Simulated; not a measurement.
# How long does CCSD(T) take for Au2F2?

Au2F2 has 4 atoms, and is taken here as neutral and with spin multiplicity 1. A run at the CCSD(T)/def2-TZVP level (142 basis functions) needed 25 s, on 4 threads of an Arm Neoverse V2, building on an earlier run. Every run below took under a minute.

Neighbour distances: Au–Au 2.53 Å, Au–F 1.92 Å. Single points, computed with an electronic-structure code. Settings: def2-TZVP (142 functions); no search from other starts; core potential; started from an earlier run. Hardware for each run: 4 threads of an Arm Neoverse V2.

| Method | Energy (hartree) | Correlation energy (hartree) | HOMO–LUMO gap (eV) | Dipole (D) | Wall time | Notes |
| --- | --- | --- | --- | --- | --- | --- |
| PBE-D4 | −471.14091 | – | 0.95 | – | 1.1 s |  |
| revPBE-D4 | −471.35048 | – | 0.97 | – | 1.1 s |  |
| r²SCAN-D4 | −471.27322 | – | 1.33 | 3.87 | 3.0 s | also forces |
| BHLYP-D4 | −470.87800 | – | 5.57 | – | 1.8 s |  |
| PBE0-D4 | −471.03040 | – | 3.42 | – | 1.4 s |  |
| r²SCANh-D4 | −471.20719 | – | 2.27 | – | 3.0 s |  |
| RPA@PBE | −470.27948 | −1.85512 | – | – | 3.1 s | 2 frozen orbitals |
| CCSD(T) | −469.84979 | −1.33500 | – | – | 25 s | 2 frozen orbitals |

No ratio to PBE-D4 is drawn for the higher levels, because of different settings or a start from an earlier run.

The CCSD(T) run was launched with `dft run in.yaml --threads 4 --pin off --events-out ev --progress --plain --max-ram 3916MiB`.

Each time is the wall time of a single run on a shared host, where other jobs can slow it. The program was a development build of December 2026, and later builds may differ in speed. The results hold for the settings shown, and need not be converged.
